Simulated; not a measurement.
# The cost of calculations on LuGdRu2

The system is a crystal of composition LuGdRu2. A relaxation of cell and atoms at the r²SCAN level (4 atoms, 12×12×12 k mesh) needed 6.5 min, on 1 thread of an Arm Neoverse V2.

Starting cell: 4 atoms, space group Fm-3m, edges of 4.743 Å, angles of 60°, 18.86 Å³ per atom. Relaxations of cell and atoms, run with an electronic-structure code. Further output: populations. Settings: a 12×12×12 k mesh; spin-polarised.

| Method | Basis | Relaxed volume (Å³/atom) | Gap (eV) | Net moment (μB) | Wall time | Hardware |
| --- | --- | --- | --- | --- | --- | --- |
| PBE | PAW, 420 eV | 19.33 | none | 7.05 | 4.7 min | 1 thread, Arm Neoverse V1 |
| r²SCAN | PAW, 500 eV | 18.99 | none | 7.18 | 6.5 min | 1 thread, Arm Neoverse V2 |

No cost ratio is given, since the runs differ in hardware and settings.

The r²SCAN run was launched with `dft run input.yaml --threads 1 --pin off --max-ram 2560MiB --backend cpu --events-out ev --progress --plain --runs-dir out`.

Times are wall-clock times, each measured once on a shared host, where other jobs can slow it. The program was a development build of December 2026, and later builds may differ in speed. With spin, its times can include a search for a lower state. Some runs may not have reached the lowest state. Results belong to these settings; their convergence is not shown here.
